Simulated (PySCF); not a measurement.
# SiH2OF3 at 2 levels of theory: results, times and hardware

SiH2OF3 (SMILES O[SiH-](F)(F)F) has 7 atoms, and is taken here with a charge of −1 and with spin multiplicity 1. A run at the ωB97X-D3(BJ)/ma-def2-SVP level (104 basis functions) finished in 2.4 s in PySCF, on 1 thread of an Arm Neoverse V1.

Neighbour distances: Si–F 1.68 to 1.72 Å, Si–O 1.75 Å, Si–H 1.50 Å, O–H 0.96 Å. Single points, computed with PySCF 2.14.0 (with in-house routines). Settings: density fitting. Hardware for each run: 1 thread of an Arm Neoverse V1.

| Method | Basis | Energy (hartree) | HOMO–LUMO gap (eV) | Wall time |
| --- | --- | --- | --- | --- |
| BP86 | def2-SV(P) (78 functions) | −665.31279 | 7.13 | 3.1 s |
| ωB97X-D3(BJ) | ma-def2-SVP (104 functions) | −665.41110 | 11.48 | 2.4 s |

No ratio is drawn from the two times, since the runs differ in settings.

Times are wall-clock times, each measured once on a shared host, where other jobs can slow it. Results belong to these settings; their convergence is not shown here.
